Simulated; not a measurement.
# How long does PBE0 take for C38H24F6O12S6?

C38H24F6O12S6 (SMILES FC(F)(F)c1sc(-c2sc(-c3sc(-c4sc(-c5sc(-c6sc(C(F)(F)F)c7c6OCCO7)c6c5OCCO6)c5c4OCCO5)c4c3OCCO4)c3c2OCCO3)c2c1OCCO2) has 86 atoms, and is taken here as neutral and with spin multiplicity 3, which need not be its ground state. A run at the PBE0-D4/def2-SVP level (1012 basis functions) finished in 18 s, on one NVIDIA H100 GPU and 11 threads of an AMD EPYC 7R13 (Zen 3).

Neighbour distances include: C–S 1.74 to 1.76 Å, C–F 1.36 Å, C–O 1.36 to 1.43 Å, C–C 1.39 to 1.52 Å. Single points, run with an electronic-structure code. Settings: def2-SVP (1012 functions); unrestricted; no search from other starts; density fitting. Hardware for each run: one NVIDIA H100 GPU and 11 threads of an AMD EPYC 7R13 (Zen 3).

| Method | Energy (hartree) | Wall time | Notes |
| --- | --- | --- | --- |
| PBE-D4 | −5346.20987 | 7.0 s | started from an earlier run |
| PBE0-D4 | −5346.42394 | 18 s |  |

No cost ratio is given, since the runs differ in settings.

The PBE0-D4 run was launched with `dft run in.yaml --threads 11 --pin off --events-out ev --progress --plain --max-ram 166912MiB --backend cuda --devices 0, --max-vram 75GiB`.

Times are wall-clock times, each measured once on a host shared with other jobs, which makes it rough. The times of the program are those of a development build of December 2026. Results belong to these settings; their convergence is not shown here.
